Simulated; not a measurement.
# In31CAs32: results and run times by method

The system is a supercell of composition In31CAs32 with a charge of +1 per cell. A run at the HSE06 level (64 atoms, 1×1×1 shifted k mesh) needed 79 s, on one NVIDIA GB300 GPU and 8 threads of an Arm Neoverse V2. Every run below took under five minutes.

Cell: 64 atoms, edges of 12.175 Å, angles of 90°, 28.20 Å³ per atom. Single point with forces, populations and analysis of states, computed with an electronic-structure code. Settings: plane waves to 420 eV with PAW; a 1×1×1 shifted k mesh; no spin polarisation; symmetry off. HSE06 took 79 s on one NVIDIA GB300 GPU and 8 threads of an Arm Neoverse V2. Result: largest force 0.046 eV/Å.

At one k point in this cell, the results of HSE06 may be off.

Starting cell: 64 atoms, edges of 12.175 Å, angles of 90°, 28.20 Å³ per atom. Its atoms' positions may differ from those above. Relaxation of the atoms, computed with an electronic-structure code. Further output: populations. Settings: plane waves to 420 eV with PAW; a 1×1×1 shifted k mesh; no spin polarisation; symmetry off. PBEsol took 12 s on one NVIDIA GB300 GPU and 8 threads of an Arm Neoverse V2. Result: gap 0.62 eV.

The HSE06 run was launched with `dft run in.yaml --threads 8 --pin off --max-ram 118750MiB --runs-dir r --events-out ev --progress --plain --backend cuda --devices 0,`.

Each time is the wall time of a single run on a host shared with other jobs, which makes it rough. Other jobs may have used the GPU too. The times of the program are those of a development build of December 2026. Gaps lie between the cell's highest filled and lowest empty level on the k mesh. Results belong to these settings; their convergence is not shown here.
